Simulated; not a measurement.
# C2H3LiO at 2 levels of theory: results, times and hardware

C2H3LiO (SMILES [Li][O]C=C) has 7 atoms, and is taken here as neutral and with spin multiplicity 3, which need not be its ground state. A run at the PBE0/def2-TZVPD level (158 basis functions) needed 20 s, on 2 threads of an Arm Neoverse V2. Every run below took under a minute.

Neighbour distances: C–O 1.31 Å, C–C 1.34 Å, Li–O 1.61 Å, C–H 1.08 to 1.10 Å. Single point, run with an electronic-structure code. Settings: def2-TZVPD (158 functions); unrestricted. PBE0 took 20 s on 2 threads of an Arm Neoverse V2. Result: energy −160.52246 hartree.

Another geometry was used too. Neighbour distances: C–O 1.32 Å, C–C 1.33 Å, Li–O 1.56 Å, C–H 1.07 to 1.09 Å. Single point, computed with an electronic-structure code. Settings: def2-SVP (66 functions); unrestricted; no search from other starts. r²SCAN-D4 took 2.0 s on 2 threads of an Arm Neoverse V2. Result: energy −160.43936 hartree.

The PBE0/def2-TZVPD run was launched with `dft run input.yaml --threads 2 --pin off --max-ram 4350MiB --events-out events.jsonl --progress --plain --runs-dir runs`.

Each time is the wall time of a single run on a host shared with other jobs, which makes it rough. The program was a development build of December 2026, and later builds may differ in speed. Unless noted, its times include a search for a lower state from other starts. The results hold for the settings shown, and need not be converged.
